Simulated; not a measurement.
What r²SCAN and PBE0 cost for C4H3N3S2

C4H3N3S2 (SMILES N#Cc1nc(CS)ns1) has 12 atoms, and is taken here as neutral and with spin multiplicity 3, which need not be its ground state. A run at the PBE0/def2-SVPD level (218 basis functions) took 16 s, on 4 threads of an Arm Neoverse V2. Every run below took under a minute.

Neighbour distances include: N–S 1.65 Å, C–S 1.73 to 1.82 Å, C–N 1.16 to 1.36 Å, C–C 1.42 to 1.49 Å. Single point, computed with an electronic-structure code. Settings: def2-SVPD (218 functions); unrestricted. PBE0 took 16 s on 4 threads of an Arm Neoverse V2. Result: energy −1113.61005 hartree.

Another geometry was used too. Neighbour distances include: N–S 1.61 Å, C–S 1.76 to 1.83 Å, C–N 1.15 to 1.35 Å, C–C 1.40 to 1.48 Å. Single point, computed with an electronic-structure code. Settings: def2-SVP (149 functions); unrestricted; no search from other starts. r²SCAN-D4 took 4.5 s on 4 threads of an Arm Neoverse V2. Result: energy −1114.00408 hartree.

The PBE0/def2-SVPD run was launched with:
    dft run input.yaml --threads 4 --pin off --max-ram 7830MiB --events-out events.jsonl --progress --plain --runs-dir runs

Times are wall-clock times, each measured once on a shared host, where other jobs can slow it. The program was a development build of December 2026, and later builds may differ in speed. Unless noted, its times include a search for a lower state from other starts. The results hold for the settings shown, and need not be converged.
